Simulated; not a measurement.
The cost of calculations on GeSi2HF

GeSi2HF has 5 atoms, and is taken here with a charge of +1 and with spin multiplicity 2. A run at the r²SCAN-D4/def2-SVP level (87 basis functions) needed 2.5 s, on 2 threads of an Intel Xeon at 2.7 GHz.

Neighbour distances: Ge–Si 2.57 Å, Ge–F 1.80 Å, Si–Si 2.29 Å, Si–H 1.51 Å. Single points, run with an electronic-structure code. Settings: unrestricted. Hardware for each run: 2 threads of an Intel Xeon at 2.7 GHz.

Method     Basis                    Energy (hartree)  Wall time  Notes
r²SCAN-D4  def2-SVP (87 functions)  −2755.45692       2.5 s      no search from other starts
HF         STO-3G (42 functions)    −2721.30422       2.8 s

No cost ratio is given, since the runs differ in settings.

The r²SCAN-D4/def2-SVP run was launched with:
    dft run input.yaml --threads 2 --pin off --max-ram 4350MiB --events-out events.jsonl --progress --plain --runs-dir runs

Times are wall-clock times, each measured once on a host shared with other jobs, which makes it rough. The times of the program are those of a development build of December 2026. Unless noted, its times include a search for a lower state from other starts. Results belong to these settings; their convergence is not shown here.
